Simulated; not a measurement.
# What HF and r²SCAN cost for BN3HCl

BN3HCl (SMILES N#N.[H]N=BCl) has 6 atoms, and is taken here as neutral and with spin multiplicity 1. A run at the r²SCAN-D4/def2-SVP level (79 basis functions) finished in 0.97 s, on 1 thread of an Intel Xeon 6975P-C (Granite Rapids). Every run below took under ten seconds.

Neighbour distances: B–Cl 1.64 Å, N–N 1.10 Å, B–N 1.25 Å, N–H 0.99 Å. No bond of normal length joins BNHCl and N2, which come within 2.93 Å. Single points, computed with an electronic-structure code. Each run used 1 thread of an Intel Xeon 6975P-C (Granite Rapids).
- r²SCAN-D4 (def2-SVP, 79 functions; no search from other starts): 0.97 s; energy −649.54057 hartree
- HF (STO-3G, 30 functions): 0.12 s; energy −640.78655 hartree

No ratio is drawn from the two times, since the runs differ in settings.

The r²SCAN-D4/def2-SVP run was launched with `dft run input.yaml --threads 1 --pin off --max-ram 2610MiB --events-out events.jsonl --progress --plain --runs-dir runs`.

Times are wall-clock times, each measured once on a shared host, where other jobs can slow it. The program was a development build of December 2026, and later builds may differ in speed. Unless noted, its times include a search for a lower state from other starts. Results belong to these settings; their convergence is not shown here.
